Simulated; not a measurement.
# Timings for C8H11IS: PBE, PBE0 and more

C8H11IS has 21 atoms, and is taken here with a charge of +1 and with spin multiplicity 2. A run at the PBE0-D4/def2-TZVP level (401 basis functions) needed 2.6 min, on 4 threads of an Arm Neoverse V2. Every run below took under ten minutes.

Neighbour distances: C–S 1.80 to 1.82 Å, C–C 1.39 to 1.40 Å, C–H 1.09 to 1.10 Å. No bond of normal length joins C8H11S and I, which come within 2.78 Å. Single points, run with an electronic-structure code. Settings: def2-TZVP (401 functions); unrestricted; no search from other starts; core potential. Each run used 4 threads of an Arm Neoverse V2.
- PBE-D4 (started from an earlier run): 29 s; energy −1006.63100 hartree
- PBE0-D4: 2.6 min; energy −1006.72420 hartree
- ωB97X-V (started from an earlier run): 6.7 min; energy −1007.04841 hartree

No ratio to PBE-D4 is drawn for PBE0-D4 or ωB97X-V, because of different settings or a start from an earlier run.

The PBE0-D4 run was launched with `dft run in.yaml --threads 4 --pin off --events-out ev --progress --plain --max-ram 9574MiB`.

Times are wall-clock times, each measured once on a host shared with other jobs, which makes it rough. The program was a development build of December 2026, and later builds may differ in speed. Results belong to these settings; their convergence is not shown here.
